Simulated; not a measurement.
# C5H8GaN at 2 levels of theory: results, times and hardware

C5H8GaN has 15 atoms, and is taken here as neutral and with spin multiplicity 1. A run at the CCSD(T)/def2-SVP level (156 basis functions) finished in 55 s, on 4 threads of an Arm Neoverse V1. Every run below took under a minute.

Neighbour distances include: Ga–C 1.98 to 1.99 Å, C–N 1.16 Å, C–C 1.34 to 1.53 Å, Ga–H 1.58 Å. Single points, run with an electronic-structure code. Each one ran with 4 threads of an Arm Neoverse V1.
- MP2 (def2-TZVPP, 346 functions; 15 frozen orbitals): 13 s; energy −2172.98482 hartree, correlation energy −1.23420 hartree
- CCSD(T) (def2-SVP, 156 functions; 15 frozen orbitals): 55 s; energy −2172.35126 hartree, correlation energy −1.12793 hartree

No ratio is drawn from the two times, since the runs differ in settings.

The CCSD(T)/def2-SVP run was launched with `dft run input.yaml --threads 4 --pin off --max-ram 7830MiB --events-out events.jsonl --progress --plain --runs-dir runs`.

Each time is the wall time of a single run on a shared host, where other jobs can slow it. The program was a development build of December 2026, and later builds may differ in speed. Unless noted, its times include a search for a lower state from other starts. Results belong to these settings; their convergence is not shown here.
